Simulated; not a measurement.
# Timings for C3H6BN3: r²SCAN, CCSD(T) and more

C3H6BN3 (SMILES Bc1cn(N)cn1) has 13 atoms, and is taken here as neutral and with spin multiplicity 1. A run at the CCSD(T)/def2-SVP level (128 basis functions) finished in 24 s, on 2 threads of an Intel Xeon Platinum 8259CL (Cascade Lake). Every run below took under a minute.

Neighbour distances include: N–N 1.40 Å, C–N 1.31 to 1.41 Å, C–C 1.41 Å, B–C 1.53 Å. Single points, computed with an electronic-structure code. Each run used 2 threads of an Intel Xeon Platinum 8259CL (Cascade Lake).
- MP2 (def2-TZVPP, 301 functions; 7 frozen orbitals): 16 s; energy −306.36495 hartree, correlation energy −1.18434 hartree
- CCSD(T) (def2-SVP, 128 functions; 7 frozen orbitals): 24 s; energy −305.88720 hartree, correlation energy −1.04949 hartree

No ratio is drawn from the two times, since the runs differ in settings.

Another geometry was used too. Neighbour distances include: N–N 1.39 Å, C–N 1.29 to 1.38 Å, C–C 1.39 Å, B–C 1.52 Å. Single point, run with an electronic-structure code. Settings: def2-SVP (128 functions); no search from other starts. r²SCAN-D4 took 2.5 s on 2 threads of an Intel Xeon Platinum 8259CL (Cascade Lake). Result: energy −306.56755 hartree, HOMO–LUMO gap 4.14 eV.

The CCSD(T)/def2-SVP run was launched with `dft run input.yaml --threads 2 --pin off --max-ram 5220MiB --events-out events.jsonl --progress --plain --runs-dir runs`.

Each time is the wall time of a single run on a shared host, where other jobs can slow it. The program was a development build of December 2026, and later builds may differ in speed. Unless noted, its times include a search for a lower state from other starts. The results hold for the settings shown, and need not be converged.
